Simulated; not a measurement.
# GaAsH6: results and run times by method

GaAsH6 has 8 atoms, and is taken here as neutral and with spin multiplicity 1. A run at the CCSD(T)/def2-TZVPP level (180 basis functions) needed 12 s, on 4 threads of an Intel Xeon 6975P-C (Granite Rapids), building on an earlier run.

Neighbour distances: Ga–As 2.71 Å, As–H 1.51 Å, Ga–H 1.57 to 1.58 Å. Single points, run with an electronic-structure code. Settings: no search from other starts; started from an earlier run. Each one ran with 4 threads of an Intel Xeon 6975P-C (Granite Rapids).

| Method | Basis | Energy (hartree) | Correlation energy (hartree) | HOMO–LUMO gap (eV) | Dipole (D) | Wall time | Notes |
| --- | --- | --- | --- | --- | --- | --- | --- |
| PBE-D4 | def2-TZVP (132 functions) | −4163.65635 | – | 5.51 | – | 0.66 s |  |
| revPBE-D4 | def2-TZVP (132 functions) | −4163.99203 | – | 5.58 | – | 0.60 s |  |
| r²SCAN-D4 | def2-TZVP (132 functions) | −4164.27502 | – | 6.24 | 3.43 | 1.3 s | also forces |
| HF | def2-TZVP (132 functions) | −4160.90360 | – | 13.47 | – | 0.60 s |  |
| B3LYP-D4 | def2-TZVP (132 functions) | −4164.41026 | – | 7.10 | – | 0.85 s |  |
| CAM-B3LYP-D4 | def2-TZVP (132 functions) | −4164.53962 | – | 9.82 | – | 1.0 s |  |
| PBE0-D4 | def2-TZVP (132 functions) | −4163.76885 | – | 7.56 | – | 0.75 s |  |
| MP2 | def2-TZVP (132 functions) | −4161.42429 | −0.52063 | – | – | 0.80 s | 18 frozen orbitals |
| RPA@PBE | def2-TZVP (132 functions) | −4161.71295 | −0.86662 | – | – | 1.1 s | 18 frozen orbitals |
| CCSD(T) | def2-TZVPP (180 functions) | −4161.49316 | −0.58850 | – | – | 12 s | 18 frozen orbitals |

No ratio to PBE-D4/def2-TZVP is drawn for the higher levels, because of different settings or a start from an earlier run.

The CCSD(T)/def2-TZVPP run was launched with `dft run in.yaml --threads 4 --pin off --events-out ev --progress --plain --max-ram 3916MiB`.

Each time is the wall time of a single run on a host shared with other jobs, which makes it rough. The times of the program are those of a development build of December 2026. Results belong to these settings; their convergence is not shown here.
